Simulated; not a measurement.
# How long does HSE06 take for Rb2IBr?

The system is a crystal of composition Rb2IBr. A run at the HSE06 level (4 atoms, 2×2×2 k mesh) finished in 9.2 s, on 4 threads of an Intel Xeon 6975P-C (Granite Rapids).

Cell: 4 atoms, space group P4/mmm, edges of 5.082, 5.082 and 7.187 Å, angles of 90°, 46.40 Å³ per atom. Single points with forces and stress, computed with an electronic-structure code. Settings: plane waves to 420 eV with PAW; no spin polarisation. Each one ran with 4 threads of an Intel Xeon 6975P-C (Granite Rapids).
- PBEsol (4×4×4 mesh): 1.2 s; gap 3.85 eV, pressure −0.4 GPa
- HSE06 (2×2×2 mesh; also fields on a grid): 9.2 s; gap 5.01 eV, pressure 0.4 GPa

No cost ratio is given, since the runs differ in settings.

The HSE06 run was launched with `dft run input.yaml --threads 4 --pin off --max-ram 3686MiB --backend cpu --events-out ev --progress --plain --runs-dir out`.

Times are wall-clock times, each measured once on a shared host, where other jobs can slow it. The times of the program are those of a development build of December 2026. Gaps are read on the k mesh, which can miss the band edges. The results hold for the settings shown, and need not be converged.
